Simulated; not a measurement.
# C6H7BO at 4 levels of theory: results, times and hardware

C6H7BO (SMILES [BH2-]1[O+]=CC2=C1C=CC2) has 15 atoms, and is taken here as neutral and with spin multiplicity 1. A run at the CCSD(T)/def2-SVP level (147 basis functions) needed 90 s, on 2 threads of an Arm Neoverse V1. Every run below took under five minutes.

Neighbour distances include: C–O 1.28 Å, B–O 1.56 Å, C–C 1.36 to 1.51 Å, B–C 1.58 Å. Single points, run with an electronic-structure code. Each run used 2 threads of an Arm Neoverse V1.

| Method | Basis | Energy (hartree) | Correlation energy (hartree) | HOMO–LUMO gap (eV) | Dipole (D) | Wall time | Notes |
| --- | --- | --- | --- | --- | --- | --- | --- |
| PBE0 | def2-SVPD (219 functions) | −332.28156 | – | 4.80 | 4.71 | 14 s | also forces |
| MP2 | def2-TZVPP (346 functions) | −332.19930 | −1.28500 | – | – | 23 s | 8 frozen orbitals |
| CCSD(T) | def2-SVP (147 functions) | −331.69996 | −1.15402 | – | – | 90 s | 8 frozen orbitals |

No ratio to PBE0/def2-SVPD is drawn for MP2/def2-TZVPP or CCSD(T)/def2-SVP, since the runs differ in settings.

Another geometry was used too. Neighbour distances include: C–O 1.27 Å, B–O 1.55 Å, C–C 1.35 to 1.50 Å, B–C 1.57 Å. Single point, computed with an electronic-structure code. Settings: def2-SVP (147 functions); no search from other starts. r²SCAN-D4 took 4.5 s on 2 threads of an Arm Neoverse V1. Result: energy −332.46457 hartree, HOMO–LUMO gap 3.35 eV.

The CCSD(T)/def2-SVP run was launched with `dft run input.yaml --threads 2 --pin off --max-ram 5220MiB --events-out events.jsonl --progress --plain --runs-dir runs`.

Each time is the wall time of a single run on a host shared with other jobs, which makes it rough. The times of the program are those of a development build of December 2026. Unless noted, its times include a search for a lower state from other starts. The results hold for the settings shown, and need not be converged.
